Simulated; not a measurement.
# How long does PBE0 take for YH3O3?

YH3O3 has 7 atoms, and is taken here with a charge of −1 and with spin multiplicity 2. A run at the PBE0-D4/def2-TZVPD level (187 basis functions) needed 7.5 s, on 4 threads of an Intel Xeon Platinum 8375C (Ice Lake), building on an earlier run. Every run below took under ten seconds.

Neighbour distances: Y–O 2.00 to 2.29 Å, O–O 1.46 Å, Y–H 2.01 Å, O–H 0.96 to 0.97 Å. Single points, run with an electronic-structure code. Settings: def2-TZVPD (187 functions); unrestricted; no search from other starts; core potential; started from an earlier run. Each run used 4 threads of an Intel Xeon Platinum 8375C (Ice Lake).
- PBE-D4: 5.0 s; energy −265.70510 hartree
- r²SCAN-D4: 9.5 s; energy −265.83239 hartree
- PBE0-D4: 7.5 s; energy −265.67252 hartree

No ratio to PBE-D4 is drawn for r²SCAN-D4 or PBE0-D4, because of a start from an earlier run. The highest filled level lies above zero in at least one run, where the extra charge is then held only by the finite basis.

The PBE0-D4 run was launched with `dft run in.yaml --threads 4 --pin off --events-out ev --progress --plain --max-ram 3916MiB`.

Each time is the wall time of a single run on a shared host, where other jobs can slow it. The times of the program are those of a development build of December 2026. Results belong to these settings; their convergence is not shown here.
